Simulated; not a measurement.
# Cd2Se: results and run times by method

Cd2Se has 3 atoms, and is taken here as neutral and with spin multiplicity 5, which need not be its ground state. A run at the RPA@PBE/def2-TZVP level (128 basis functions) needed 32 s, on 4 threads of an Arm Neoverse V2, building on an earlier run. Every run below took under five minutes.

Neighbour distances: Cd–Se 2.68 Å. Single points, run with an electronic-structure code. Settings: unrestricted; no search from other starts. Hardware for each run: 4 threads of an Arm Neoverse V2.

| Method | Basis | Energy (hartree) | Correlation energy (hartree) | Wall time | Notes |
| --- | --- | --- | --- | --- | --- |
| PBE-D4 | def2-TZVP (128 functions) | −2736.60792 | – | 7.5 s | core potential; started from an earlier run |
| r²SCAN-D4 | def2-TZVP (128 functions) | −2737.06352 | – | 41 s | core potential; started from an earlier run |
| HF | STO-3G (72 functions) | −13196.55007 | – | 6.0 s |  |
| B3LYP-D4 | def2-TZVP (128 functions) | −2737.11121 | – | 20 s | core potential; started from an earlier run |
| CAM-B3LYP-D4 | def2-TZVP (128 functions) | −2737.00705 | – | 24 s | core potential; started from an earlier run |
| ωB97X-V | def2-TZVP (128 functions) | −2736.65033 | – | 2.2 min | core potential; started from an earlier run |
| PBE-QIDH | def2-TZVP (128 functions) | −2736.09299 | – | 49 s | 9 frozen orbitals; core potential; started from an earlier run |
| MP2 | def2-TZVP (128 functions) | −2734.69618 | −1.18623 | 14 s | 9 frozen orbitals; core potential; started from an earlier run |
| RPA@PBE | def2-TZVP (128 functions) | −2735.07479 | −1.63419 | 32 s | 9 frozen orbitals; core potential; started from an earlier run |

No ratio to PBE-D4/def2-TZVP is drawn for the higher levels, because of a start from an earlier run.

The RPA@PBE/def2-TZVP run was launched with `dft run in.yaml --threads 4 --pin off --events-out ev --progress --plain --max-ram 3916MiB`.

Times are wall-clock times, each measured once on a shared host, where other jobs can slow it. The times of the program are those of a development build of December 2026. The results hold for the settings shown, and need not be converged.
